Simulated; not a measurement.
# What PBE and CCSD(T) cost for C3H7BO2

C3H7BO2 (SMILES CCBC(=O)O) has 13 atoms, and is taken here as neutral and with spin multiplicity 1. A run at the CCSD(T)/def2-TZVPP level (284 basis functions) took 6.0 min, on 4 threads of an Arm Neoverse V1. Every run below took under ten minutes.

Neighbour distances include: C–O 1.21 to 1.34 Å, C–C 1.52 Å, B–C 1.55 to 1.57 Å, O–H 0.97 Å. Single points, computed with an electronic-structure code. Each one ran with 4 threads of an Arm Neoverse V1.

| Method | Basis | Energy (hartree) | Correlation energy (hartree) | HOMO–LUMO gap (eV) | Dipole (D) | Wall time | Notes |
| --- | --- | --- | --- | --- | --- | --- | --- |
| PBE-D4 | def2-TZVPP (284 functions) | −293.60406 | – | 4.03 | 1.62 | 3.1 s | also forces |
| r²SCAN-D4 | def2-TZVPP (284 functions) | −293.79449 | – | 4.66 | 1.71 | 6.0 s | also forces |
| PBE0-D4 | def2-TZVPP (284 functions) | −293.62102 | – | 6.51 | – | 3.2 s |  |
| ωB97M-V | def2-TZVPP (284 functions) | −293.83827 | – | 10.88 | 1.76 | 14 s | also forces |
| ωB97X-V | def2-TZVPP (284 functions) | −293.86547 | – | 11.20 | – | 9.0 s |  |
| B2PLYP | def2-TZVPP (284 functions) | −293.72296 | – | – | – | 7.0 s | 6 frozen orbitals |
| MP2 | def2-QZVPP (552 functions) | −293.37457 | −1.14271 | – | – | 49 s | 6 frozen orbitals |
| CCSD(T) | def2-TZVPP (284 functions) | −293.36751 | −1.14893 | – | – | 6.0 min | 6 frozen orbitals |

On like hardware and at like settings, r²SCAN-D4/def2-TZVPP took about 2.0 times as long as PBE-D4/def2-TZVPP, and ωB97M-V/def2-TZVPP about 4.4 times. No ratio to PBE-D4/def2-TZVPP is drawn for the other higher levels, since the runs differ in settings.

The CCSD(T)/def2-TZVPP run was launched with `dft run in.yaml --threads 4 --pin off --events-out ev --progress --plain --max-ram 10444MiB`.

Times are wall-clock times, each measured once on a shared host, where other jobs can slow it. The times of the program are those of a development build of December 2026. Unless noted, its times include a search for a lower state from other starts. The results hold for the settings shown, and need not be converged.
